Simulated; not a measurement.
# What PBE and HSE06 cost for Al15GeN16

The system is a supercell of composition Al15GeN16 with a charge of −1 per cell. A run at the HSE06 level (32 atoms, 1×1×1 shifted k mesh) took 19 s, on one NVIDIA H100 GPU and 2 threads of an AMD EPYC 7R13 (Zen 3), building on an earlier run. Every run below took under a minute.

Cell: 32 atoms, edges of 6.260, 6.260 and 10.035 Å, angles of 90°, 90° and 120°, 10.64 Å³ per atom. Single points with forces, computed with an electronic-structure code. Settings: a 1×1×1 shifted k mesh; no spin polarisation. Each one ran with one NVIDIA H100 GPU and 2 threads of an AMD EPYC 7R13 (Zen 3).
- PBE (plane waves to 550 eV with PAW (an earlier set)): 19 s; gap 2.13 eV, largest force 0.018 eV/Å
- r²SCAN (plane waves to 500 eV with PAW (an earlier set)): 8.0 s; gap 2.45 eV, largest force 0.409 eV/Å
- HSE06 (plane waves to 420 eV with PAW (an earlier set); started from an earlier run; also populations and analysis of states): 19 s; gap 3.09 eV, largest force 0.507 eV/Å

No ratio to PBE is drawn for r²SCAN or HSE06, since the runs differ in settings. At one k point in this cell, the results of HSE06 may be off.

Times are wall-clock times, each measured once on a host shared with other jobs, which makes it rough. Other jobs may have used the GPU too. The program was a development build of December 2026, and later builds may differ in speed. Gaps lie between the cell's highest filled and lowest empty level on the k mesh. The 1×1×1 mesh is coarse, and a denser one would cost more. The results hold for the settings shown, and need not be converged.
